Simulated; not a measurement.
# What PBE and CCSD(T) cost for BN2H2

BN2H2 (SMILES N=B[NH-]) has 5 atoms, and is taken here with a charge of −1 and with spin multiplicity 1. A run at the CCSD(T)/def2-TZVPPD level (145 basis functions) needed 23 s, on 4 threads of an Intel Xeon 6975P-C (Granite Rapids). Every run below took under a minute.

Neighbour distances: B–N 1.30 to 1.34 Å, N–H 1.01 Å. The geometry need not be a minimum. Single points with forces, computed with an electronic-structure code. Settings: def2-TZVPPD (145 functions). Hardware for each run: 4 threads of an Intel Xeon 6975P-C (Granite Rapids).

| Method | Energy (hartree) | Correlation energy (hartree) | HOMO–LUMO gap (eV) | Wall time | Notes |
| --- | --- | --- | --- | --- | --- |
| PBE-D4 | −135.50042 | – | – | 0.45 s |  |
| revPBE-D4 | −135.63724 | – | – | 0.45 s |  |
| r²SCAN-D4 | −135.58696 | – | – | 0.75 s |  |
| HSE06-D4 | −135.49325 | – | – | 0.65 s |  |
| PBE0-D4 | −135.50064 | – | 4.46 | 0.65 s |  |
| ωB97M-V | −135.61856 | – | – | 1.6 s |  |
| CCSD(T) | −135.38396 | −0.55763 | – | 23 s | 3 frozen orbitals |

On like hardware and at like settings, CCSD(T) took about 14 times as long as ωB97M-V.

The CCSD(T) run was launched with `dft run in.yaml --threads 4 --pin off --events-out ev --progress --plain --max-ram 5222MiB`.

Times are wall-clock times, each measured once on a host shared with other jobs, which makes it rough. The times of the program are those of a development build of December 2026. Unless noted, its times include a search for a lower state from other starts. Results belong to these settings; their convergence is not shown here.
